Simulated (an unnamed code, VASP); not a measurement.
# How long does G₀W₀+BSE@PBE take for As4?

The system is a sheet of composition As4. A run at the G₀W₀+BSE@PBE level (4 atoms, 8×8×1 k mesh) finished in 13 min in VASP, with 4 MPI ranks on an Intel Xeon Platinum 8488C (Sapphire Rapids).

Cell: 4 atoms, edges of 4.470, 3.650 and 18.420 Å, angles of 90°. Single points, run with VASP 6.6.1. Settings: no spin polarisation.

| Method | Basis | k mesh | Gap (eV) | Lowest direct exciton (eV) | Largest force (eV/Å) | Wall time | Hardware | Notes |
| --- | --- | --- | --- | --- | --- | --- | --- | --- |
| PBE | PAW (As), 210 eV | 8×10×1 | – | – | 0.069 | 2.0 min | 1 MPI rank, AMD EPYC 7R43 (Zen 3) | also forces |
| G₀W₀+BSE@PBE | PAW (As_GW), 210 eV | 8×8×1 | 0.59 | 0.73 | – | 13 min | 4 MPI ranks, Intel Xeon Platinum 8488C (Sapphire Rapids) | 170 bands; screening to 80 eV; BSE over 1 filled and 1 empty bands; PRECFOCK = Fast in GW |

No ratio is drawn from the two times, since the runs differ in hardware and settings. The 0.59 eV of G₀W₀+BSE@PBE is a quasiparticle gap; its starting point has 0.14 eV. The exciton of G₀W₀+BSE@PBE is to be compared with that run's direct quasiparticle gap of 1.05 eV. Of the 13 min for G₀W₀+BSE@PBE, the GW step itself took 11 min and the BSE step took 4.3 s.

Another structure of this composition: 4 atoms, edges of 3.581, 3.581 and 35.373 Å, angles of 90°, 90° and 120°. Single points with forces, stress, bands on a path, DOS, Bader charges, populations and fields on a grid, computed with the unnamed code. Settings: a 9×9×1 k mesh; no spin polarisation. Each run used 1 thread of an Arm Neoverse V1.

| Method | Basis | Gap (eV) | Largest force (eV/Å) |
| --- | --- | --- | --- |
| PBE-D3(BJ) | PAW, 420 eV | 0.72 | 0.001 |
| r²SCAN | PAW, 500 eV | 0.96 | 0.490 |

Each step of the G₀W₀+BSE@PBE run was launched with `mpirun -np 4 vasp_std > vasp.out`.

Times are wall-clock times, each measured once on a shared host, where other jobs can slow it. The unnamed code was a development build of December 2026. Gaps are read on the k mesh, which can miss the band edges. The results hold for the settings shown, and need not be converged.
